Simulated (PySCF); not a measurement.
# The cost of calculations on C11H12Si11

C11H12Si11 has 34 atoms, and is taken here as neutral and with spin multiplicity 1. An NMR calculation at the PBE0/LANL2DZ level (211 basis functions) finished in 82 s in PySCF, on 2 threads of an Arm Neoverse N1. Every run below took under five minutes.

Neighbour distances: Si–C 1.78 to 1.88 Å, Si–H 1.47 to 1.48 Å, C–H 1.08 Å. NMR calculations, computed with PySCF 2.14.0 (with in-house routines). Settings: density fitting. Each one ran with 2 threads of an Arm Neoverse N1.
- KT3 (pcSseg-1, 511 functions): 50 s; mean C shielding 99.3 ppm, mean H shielding 25.47 ppm, HOMO–LUMO gap 1.17 eV
- PBE0 (LANL2DZ, 211 functions; continuum solvent, toluene): 82 s; mean C shielding 104.5 ppm, mean H shielding 25.85 ppm, HOMO–LUMO gap 2.45 eV

No cost ratio is given, since the runs differ in settings.

Times are wall-clock times, each measured once on a shared host, where other jobs can slow it. Results belong to these settings; their convergence is not shown here.
